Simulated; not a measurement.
MgSiNH6: results and run times by method

MgSiNH6 (SMILES [NH3+][Mg][SiH3]) has 9 atoms, and is taken here with a charge of +1 and with spin multiplicity 1. A run at the CCSD(T)/def2-TZVPP level (189 basis functions) finished in 46 s, on 2 threads of an Arm Neoverse V2. Every run below took under a minute.

Neighbour distances: Mg–Si 2.55 Å, Mg–N 2.13 Å, Si–H 1.48 Å, N–H 1.02 Å. Single points, run with an electronic-structure code. Settings: def2-TZVPP (189 functions). Each one ran with 2 threads of an Arm Neoverse V2.

Method     Energy (hartree)  Correlation energy (hartree)  HOMO–LUMO gap (eV)  Wall time  Notes
PBE-D4     −547.40679        –                             –                   1.5 s
r²SCAN-D4  −547.66635        –                             –                   3.2 s
B3LYP-D4   −547.81182        –                             –                   1.9 s
PBE0-D4    −547.46231        –                             5.28                1.9 s
ωB97M-V    −547.68091        –                             –                   7.0 s
CCSD(T)    −546.94013        −0.60540                      –                   46 s       7 frozen orbitals

At the same numerical settings on the same kind of machine, r²SCAN-D4 took about 2.1 times as long as PBE-D4, ωB97M-V about 4.7 times and CCSD(T) about 30 times.

The CCSD(T) run was launched with:
    dft run in.yaml --threads 2 --pin off --events-out ev --progress --plain --max-ram 4352MiB

Each time is the wall time of a single run on a shared host, where other jobs can slow it. The times of the program are those of a development build of December 2026. Unless noted, its times include a search for a lower state from other starts. The results hold for the settings shown, and need not be converged.
